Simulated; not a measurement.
# The cost of calculations on C4H5F3O2

C4H5F3O2 (SMILES CC(C(=O)O)C(F)(F)F) has 14 atoms, and is taken here as neutral and with spin multiplicity 1. A run at the CCSD(T)/def2-SVP level (151 basis functions) needed 70 s, on 4 threads of an Arm Neoverse V1. Every run below took under five minutes.

Neighbour distances include: C–F 1.34 to 1.35 Å, C–O 1.21 to 1.34 Å, C–C 1.52 to 1.53 Å, O–H 0.97 Å. Single points, computed with an electronic-structure code. Each run used 4 threads of an Arm Neoverse V1.

| Method | Basis | Energy (hartree) | Correlation energy (hartree) | Wall time | Notes |
| --- | --- | --- | --- | --- | --- |
| MP2 | def2-TZVPP (349 functions) | −604.58287 | −1.86195 | 11 s | 9 frozen orbitals |
| CCSD(T) | def2-SVP (151 functions) | −603.52637 | −1.53401 | 70 s | 9 frozen orbitals |

No cost ratio is given, since the runs differ in settings.

Another geometry was used too. Neighbour distances include: C–F 1.33 to 1.34 Å, C–O 1.20 to 1.33 Å, C–C 1.53 Å, O–H 0.97 Å. Single point, computed with an electronic-structure code. Settings: def2-SVP (151 functions); no search from other starts. r²SCAN-D4 took 2.1 s on 4 threads of an Arm Neoverse V1. Result: energy −604.70865 hartree.

The CCSD(T)/def2-SVP run was launched with `dft run input.yaml --threads 4 --pin off --max-ram 7830MiB --events-out events.jsonl --progress --plain --runs-dir runs`.

Times are wall-clock times, each measured once on a shared host, where other jobs can slow it. The program was a development build of December 2026, and later builds may differ in speed. Unless noted, its times include a search for a lower state from other starts. Results belong to these settings; their convergence is not shown here.
